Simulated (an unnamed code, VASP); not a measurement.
Ga4Sb2As2 at 3 levels of theory: results, times and hardware

The system is an interface cell of composition Ga4Sb2As2. A run at the HSE06 level (8 atoms, 4×4×1 k mesh) needed 9.3 s in the unnamed code, on one NVIDIA GB300 GPU and 8 threads of an Arm Neoverse V2.

Cell: 8 atoms, edges of 4.323, 4.323 and 11.319 Å, angles of 90°. Single points with forces, populations and analysis of states, computed with the unnamed code. Settings: a 4×4×1 k mesh; no spin polarisation. Each one ran with one NVIDIA GB300 GPU and 8 threads of an Arm Neoverse V2.

Method  Basis        Gap (eV)  Largest force (eV/Å)  Wall time
r²SCAN  PAW, 500 eV  0.08      0.035                 2.6 s
HSE06   PAW, 420 eV  0.43      0.030                 9.3 s

No cost ratio is given, since the runs differ in settings.

The cell is the same as above. Single points with forces and stress, computed with VASP 6.6.1. Settings: no spin polarisation.

Method  Basis                       k mesh  Gap (eV)  Largest force (eV/Å)  Hardware
PBEsol  PAW (As, Ga_d, Sb), 400 eV  6×6×2   0.24      0.007                 1 MPI rank, AMD EPYC (Zen 5)
r²SCAN  PAW (As, Ga_d, Sb), 440 eV  4×4×1   0.07      0.019                 1 MPI rank, AMD EPYC (Zen 5)
HSE06   PAW (As, Ga_d, Sb), 400 eV  4×4×1   0.43      0.070                 1 MPI rank, Intel Xeon

The HSE06 (unnamed code) run was launched with:
    dft run in.yaml --threads 8 --pin off --max-ram 118750MiB --runs-dir r --events-out ev --progress --plain --backend cuda --devices 0,

Times are wall-clock times, each measured once on a host shared with other jobs, which makes it rough. Other jobs may have used the GPU too. The unnamed code was a development build of December 2026, and later builds may differ in speed. Gaps lie between the cell's highest filled and lowest empty level on the k mesh. The results hold for the settings shown, and need not be converged.
